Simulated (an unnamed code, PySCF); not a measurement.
# Timings for C6H4BrCl: r²SCAN, CCSD(T) and more

C6H4BrCl (SMILES Clc1ccc(Br)cc1) has 12 atoms, and is taken here as neutral and with spin multiplicity 1. A run at the CCSD(T)/def2-SVP level (154 basis functions) took 45 s in the unnamed code, on 4 threads of an Arm Neoverse V2.

Neighbour distances: C–Br 1.90 Å, C–Cl 1.74 Å, C–C 1.40 Å, C–H 1.09 Å. Single points, run with the unnamed code. Each one ran with 4 threads of an Arm Neoverse V2.
- MP2 (def2-TZVPP, 332 functions; 20 frozen orbitals): 11 s; energy −3262.94708 hartree, correlation energy −1.40623 hartree
- CCSD(T) (def2-SVP, 154 functions; 20 frozen orbitals): 45 s; energy −3262.04237 hartree, correlation energy −1.22668 hartree

No ratio is drawn from the two times, since the runs differ in settings.

Another geometry was used too. Neighbour distances: C–Br 1.88 Å, C–Cl 1.73 Å, C–C 1.39 Å, C–H 1.09 Å. TDDFT calculation with polarisability, computed with PySCF 2.14.0 (with in-house routines). Settings: def2-SVPD (220 functions); density fitting; continuum solvent, benzene; CAM-B3LYP (6 singlets). Result: lowest singlet excitation 5.12 eV, HOMO–LUMO gap 8.37 eV.

Another geometry was used too. Neighbour distances: C–Br 1.90 Å, C–Cl 1.73 Å, C–C 1.38 to 1.39 Å, C–H 1.08 Å. Single point, run with the unnamed code. Settings: def2-SVP (154 functions); no search from other starts. r²SCAN-D4 took 2.4 s on 4 threads of an Arm Neoverse V2. Result: energy −3264.60994 hartree.

The CCSD(T)/def2-SVP run was launched with `dft run input.yaml --threads 4 --pin off --max-ram 7830MiB --events-out events.jsonl --progress --plain --runs-dir runs`.

Times are wall-clock times, each measured once on a host shared with other jobs, which makes it rough. The unnamed code was a development build of December 2026, and later builds may differ in speed. Unless noted, its times include a search for a lower state from other starts. Results belong to these settings; their convergence is not shown here.
